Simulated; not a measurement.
How long does r²SCAN take for CuCd4?

The system is a crystal of composition CuCd4. A run at the r²SCAN level (5 atoms, 8×8×8 k mesh) finished in 42 s, on 1 thread of an Intel Xeon Platinum 8259CL (Cascade Lake). Every run below took under a minute.

Starting cell: 5 atoms, space group I4/mmm, edges of 5.461 Å, angles of 103.8°, 103.8° and 121.6°, 24.21 Å³ per atom. Relaxation of cell and atoms, run with an electronic-structure code. Settings: plane waves to 420 eV with PAW; a 4×4×4 k mesh; no spin polarisation. PBE took 45 s on 1 thread of an Intel Xeon Platinum 8259CL (Cascade Lake). Result: relaxed volume 21.35 Å³/atom, no gap.

Another cell: 5 atoms, space group Im-3m, edges of 5.343 Å, angles of 109.5°, 23.49 Å³ per atom. Single point with forces and stress, run with an electronic-structure code. Settings: plane waves to 500 eV with PAW; an 8×8×8 k mesh; no spin polarisation. r²SCAN took 42 s on 1 thread of an Intel Xeon Platinum 8259CL (Cascade Lake). Result: no gap, pressure −2.3 GPa.

The r²SCAN run was launched with:
    dft run input.yaml --threads 1 --pin off --max-ram 2560MiB --backend cpu --events-out ev --progress --plain --runs-dir out

Times are wall-clock times, each measured once on a shared host, where other jobs can slow it. The times of the program are those of a development build of December 2026. The results hold for the settings shown, and need not be converged.
